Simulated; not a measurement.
# The cost of calculations on ScNi4Au

The system is a crystal of composition ScNi4Au. A relaxation of cell and atoms at the r²SCAN level (6 atoms, 10×10×10 k mesh) needed 11 min, on 1 thread of an Arm Neoverse V1.

Starting cell: 6 atoms, space group F-43m, edges of 4.786 Å, angles of 60°, 12.92 Å³ per atom. Relaxations of cell and atoms, computed with an electronic-structure code. Further output: populations. Settings: spin-polarised. Hardware for each run: 1 thread of an Arm Neoverse V1.

| Method | Basis | k mesh | Relaxed volume (Å³/atom) | Gap (eV) | Net moment (μB) | Wall time |
| --- | --- | --- | --- | --- | --- | --- |
| PBE | PAW, 420 eV | 4×4×4 | 13.29 | none | 0.90 | 50 s |
| r²SCAN | PAW, 500 eV | 10×10×10 | 12.89 | none | 1.20 | 11 min |

No ratio is drawn from the two times, since the runs differ in settings.

The r²SCAN run was launched with `dft run input.yaml --threads 1 --pin off --max-ram 2560MiB --backend cpu --events-out ev --progress --plain --runs-dir out`.

Each time is the wall time of a single run on a shared host, where other jobs can slow it. The program was a development build of December 2026, and later builds may differ in speed. With spin, its times can include a search for a lower state. Some runs may not have reached the lowest state. Results belong to these settings; their convergence is not shown here.
